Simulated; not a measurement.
# C5H10BNO: results and run times by method

C5H10BNO (SMILES C=CCC(C)=NBO) has 18 atoms, and is taken here as neutral and with spin multiplicity 1. A run at the CCSD(T)/def2-SVP level (162 basis functions) took 61 s, on 4 threads of an Arm Neoverse V2.

Neighbour distances include: C–N 1.26 Å, B–O 1.37 Å, C–C 1.34 to 1.53 Å, B–N 1.39 Å. Single points, computed with an electronic-structure code. Each one ran with 4 threads of an Arm Neoverse V2.

| Method | Basis | Energy (hartree) | Correlation energy (hartree) | Wall time | Notes |
| --- | --- | --- | --- | --- | --- |
| MP2 | def2-TZVPP (388 functions) | −350.70527 | −1.36239 | 13 s | 8 frozen orbitals |
| CCSD(T) | def2-SVP (162 functions) | −350.17179 | −1.22349 | 61 s | 8 frozen orbitals |

No cost ratio is given, since the runs differ in settings.

Another geometry was used too. Neighbour distances include: C–N 1.24 Å, B–O 1.36 Å, C–C 1.32 to 1.52 Å, B–N 1.38 Å. Single point, computed with an electronic-structure code. Settings: def2-SVP (162 functions); no search from other starts. r²SCAN-D4 took 2.5 s on 4 threads of an Arm Neoverse V2. Result: energy −350.95187 hartree.

The CCSD(T)/def2-SVP run was launched with `dft run input.yaml --threads 4 --pin off --max-ram 7830MiB --events-out events.jsonl --progress --plain --runs-dir runs`.

Each time is the wall time of a single run on a shared host, where other jobs can slow it. The program was a development build of December 2026, and later builds may differ in speed. Unless noted, its times include a search for a lower state from other starts. Results belong to these settings; their convergence is not shown here.
